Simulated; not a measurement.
How long does CCSD(T) take for AsP2?

AsP2 has 3 atoms, and is taken here with a charge of −1 and with spin multiplicity 1. A run at the CCSD(T)/def2-TZVPD level (140 basis functions) needed 8.5 s, on 4 threads of an Arm Neoverse V1, building on an earlier run. Every run below took under ten seconds.

Neighbour distances: As–P 2.27 to 2.37 Å, P–P 2.05 Å. Single points, computed with an electronic-structure code. Settings: def2-TZVPD (140 functions). Hardware for each run: 4 threads of an Arm Neoverse V1.

Method     Energy (hartree)  Correlation energy (hartree)  HOMO–LUMO gap (eV)  Wall time  Notes
PBE-D4     −2918.00589       –                             –                   0.95 s     no search from other starts; started from an earlier run
r²SCAN-D4  −2918.57983       –                             0.00                2.8 s      no search from other starts; started from an earlier run
PBE0-D4    −2918.11281       –                             1.30                2.1 s
CCSD(T)    −2916.30252       −0.61070                      –                   8.5 s      19 frozen orbitals; no search from other starts; started from an earlier run

No ratio to PBE-D4 is drawn for r²SCAN-D4, PBE0-D4 or CCSD(T), because of different settings or a start from an earlier run. The highest filled level lies above zero in at least one run, where the extra charge is then held only by the finite basis.

The CCSD(T) run was launched with:
    dft run in.yaml --threads 4 --pin off --events-out ev --progress --plain --max-ram 3916MiB

Each time is the wall time of a single run on a host shared with other jobs, which makes it rough. The times of the program are those of a development build of December 2026. Unless noted, its times include a search for a lower state from other starts. The results hold for the settings shown, and need not be converged.
